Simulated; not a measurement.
# What PBE and r²SCAN cost for FeBiTe3

The system is a crystal of composition FeBiTe3. A run at the r²SCAN level (5 atoms, 6×6×6 k mesh) needed 91 s, on 1 thread of an Intel Xeon 6975P-C (Granite Rapids). Every run below took under five minutes.

Cell: 5 atoms, space group R3m, edges of 5.416 Å, angles of 88.3°, 31.73 Å³ per atom. Single points with forces, stress and populations, computed with an electronic-structure code. Settings: a 6×6×6 k mesh; spin-polarised. Hardware for each run: 1 thread of an Intel Xeon 6975P-C (Granite Rapids).
- PBE (plane waves to 420 eV with PAW; also bands on a path, DOS, Bader charges and fields on a grid): 2.3 min; no gap, pressure 0.0 GPa, largest force 0.006 eV/Å, net moment 3.02 μB
- r²SCAN (plane waves to 500 eV with PAW): 91 s; no gap, pressure 0.6 GPa, largest force 0.347 eV/Å, net moment 3.38 μB

No ratio is drawn from the two times, since the runs differ in settings.

The r²SCAN run was launched with `dft run input.yaml --threads 1 --pin off --max-ram 2560MiB --backend cpu --events-out ev --progress --plain --runs-dir out`.

Times are wall-clock times, each measured once on a shared host, where other jobs can slow it. The program was a development build of December 2026, and later builds may differ in speed. With spin, its times can include a search for a lower state. Some runs may not have reached the lowest state. Results belong to these settings; their convergence is not shown here.
